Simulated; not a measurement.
# Ti7: results and run times by method

The system is a slab of composition Ti7. A run at the r²SCAN level (7 atoms, 16×16×1 k mesh) finished in 43 s, on 2 threads of an Arm Neoverse V2.

Cell: 7 atoms, edges of 2.950, 2.950 and 30.040 Å, angles of 90°, 90° and 60°. Single points, run with an electronic-structure code. Settings: a 16×16×1 k mesh; no spin polarisation. Each run used 2 threads of an Arm Neoverse V2.
- LDA (plane waves to 420 eV with PAW): 11 s; no gap
- PBEsol (plane waves to 420 eV with PAW): 11 s; no gap
- r²SCAN (plane waves to 500 eV with PAW; also fields on a grid): 43 s; no gap

No ratio to LDA is drawn for r²SCAN, since the runs differ in settings.

The r²SCAN run was launched with `dft run input.yaml --threads 2 --pin off --max-ram 6144MiB --backend cpu --events-out ev --progress --plain --runs-dir out`.

Each time is the wall time of a single run on a shared host, where other jobs can slow it. The times of the program are those of a development build of December 2026. The results hold for the settings shown, and need not be converged.
